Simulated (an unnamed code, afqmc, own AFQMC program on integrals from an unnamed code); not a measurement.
# CH2Si: results and run times by method

CH2Si has 4 atoms, and is taken here with a charge of +1 and with spin multiplicity 2. A run at the CCSDT(Q)/cc-pVTZ level (92 basis functions) took 34 s in the unnamed code, on one NVIDIA H100 GPU and 2 threads of an AMD EPYC 7R13 (Zen 3).

Neighbour distances: Si–C 1.86 Å, C–H 1.09 Å. Single points, computed with the unnamed code.

| Method | Basis | Energy (hartree) | Correlation energy (hartree) | Wall time | Hardware | Notes |
| --- | --- | --- | --- | --- | --- | --- |
| PBE | cc-pVTZ (92 functions) | −328.21014 | – | 3.9 s | 1 × NVIDIA H100 + 2 threads, AMD EPYC 7R13 (Zen 3) | unrestricted |
| r²SCAN | cc-pVTZ (92 functions) | −328.35905 | – | 8.5 s | 1 × NVIDIA H100 + 2 threads, AMD EPYC 7R13 (Zen 3) | unrestricted |
| HF | cc-pVTZ (92 functions) | −327.63238 | – | 3.7 s | 1 thread, AMD EPYC 7R13 (Zen 3) | unrestricted |
| B3LYP | cc-pVTZ (92 functions) | −328.44024 | – | 7.5 s | 1 × NVIDIA H100 + 2 threads, AMD EPYC 7R13 (Zen 3) | unrestricted |
| PBE0 | cc-pVTZ (92 functions) | −328.24100 | – | 9.5 s | 1 × NVIDIA H100 + 2 threads, AMD EPYC 7R13 (Zen 3) | unrestricted |
| ωB97M-V | cc-pVTZ (92 functions) | −328.38120 | – | 11 s | 1 × NVIDIA H100 + 2 threads, AMD EPYC 7R13 (Zen 3) | unrestricted |
| B2PLYP | cc-pVTZ (92 functions) | −328.26131 | – | 9.5 s | 1 × NVIDIA H100 + 2 threads, AMD EPYC 7R13 (Zen 3) | 6 frozen orbitals; unrestricted |
| RPA@PBE | cc-pVTZ (92 functions) | −328.02109 | −0.40794 | 18 s | 1 × NVIDIA H100 + 2 threads, AMD EPYC 7R13 (Zen 3) | 6 frozen orbitals; unrestricted |
| CCSD(T) | cc-pVTZ (92 functions) | −327.88081 | −0.24841 | 27 s | 1 × NVIDIA H100 + 2 threads, AMD EPYC 7R13 (Zen 3) | 6 frozen orbitals; unrestricted |
| CCSD(T) | def2-QZVPP (187 functions) | −327.89882 | −0.25980 | 12 s | 1 × NVIDIA H100 + 2 threads, AMD EPYC 7R13 (Zen 3) | 6 frozen orbitals; unrestricted |
| CCSDT(Q) | cc-pVTZ (92 functions) | −327.88231 | −0.24991 | 34 s | 1 × NVIDIA H100 + 2 threads, AMD EPYC 7R13 (Zen 3) | 6 frozen orbitals; unrestricted |
| CCSDTQ | 6-31G (26 functions) | −327.69318 | −0.13532 | 15 s | 1 × NVIDIA H100 + 2 threads, AMD EPYC 7R13 (Zen 3) | 6 frozen orbitals; unrestricted |
| full CI | 6-31G (26 functions) | −327.69319 | – | 23 s | 1 × NVIDIA H100 + 2 threads, AMD EPYC 7R13 (Zen 3) | 6 frozen orbitals; restricted open-shell |

No ratio to PBE/cc-pVTZ is drawn for the higher levels, because of different settings or searches for a lower state. CCSDT(Q)/cc-pVTZ lies 1.50 millihartree below CCSD(T)/cc-pVTZ.

Another geometry was used too. Neighbour distances: Si–C 1.70 Å, C–H 1.09 Å. Single point, computed with afqmc (an in-house AFQMC program). Settings: cc-pVDZ (42 functions); unrestricted; 9 correlated electrons; integrals made beforehand. AFQMC/HF (phaseless, with the HF trial state; statistical error 1.96 millihartree) result: energy −327.81231 hartree.

The CCSDT(Q)/cc-pVTZ run was launched with `dft run in.yaml --threads 2 --pin off --events-out ev --progress --plain --max-ram 24576MiB --backend cuda --devices 0, --max-vram 18GiB`.

Times are wall-clock times, each measured once on a host shared with other jobs, which makes it rough. Other jobs may have used the GPU too. The unnamed code was a development build of December 2026, and later builds may differ in speed. Unless noted, its times include a search for a lower state from other starts. The results hold for the settings shown, and need not be converged.
